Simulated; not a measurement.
# What PBE and CCSD(T) cost for CH4B2Si

CH4B2Si has 8 atoms, and is taken here as neutral and with spin multiplicity 1. A run at the CCSD(T)/def2-TZVPP level (191 basis functions) took 23 s, on 2 threads of an Intel Xeon Platinum 8488C (Sapphire Rapids). Every run below took under a minute.

Neighbour distances include: B–Si 1.99 Å, B–C 1.37 Å, B–B 2.00 Å, Si–H 1.49 Å. Single points, computed with an electronic-structure code. Settings: def2-TZVPP (191 functions). Each run used 2 threads of an Intel Xeon Platinum 8488C (Sapphire Rapids).
- PBE-D4: 1.2 s; energy −379.35370 hartree
- r²SCAN-D4: 2.0 s; energy −379.55443 hartree
- B3LYP-D4: 1.8 s; energy −379.68550 hartree
- PBE0-D4: 1.7 s; energy −379.39609 hartree, HOMO–LUMO gap 6.61 eV
- ωB97M-V: 4.9 s; energy −379.57377 hartree
- CCSD(T) (8 frozen orbitals): 23 s; energy −378.96667 hartree, correlation energy −0.52569 hartree

On like hardware and at like settings, r²SCAN-D4 took about 1.7 times as long as PBE-D4, ωB97M-V about 4.1 times and CCSD(T) about 19 times.

The CCSD(T) run was launched with `dft run in.yaml --threads 2 --pin off --events-out ev --progress --plain --max-ram 4352MiB`.

Times are wall-clock times, each measured once on a host shared with other jobs, which makes it rough. The times of the program are those of a development build of December 2026. Unless noted, its times include a search for a lower state from other starts. Results belong to these settings; their convergence is not shown here.
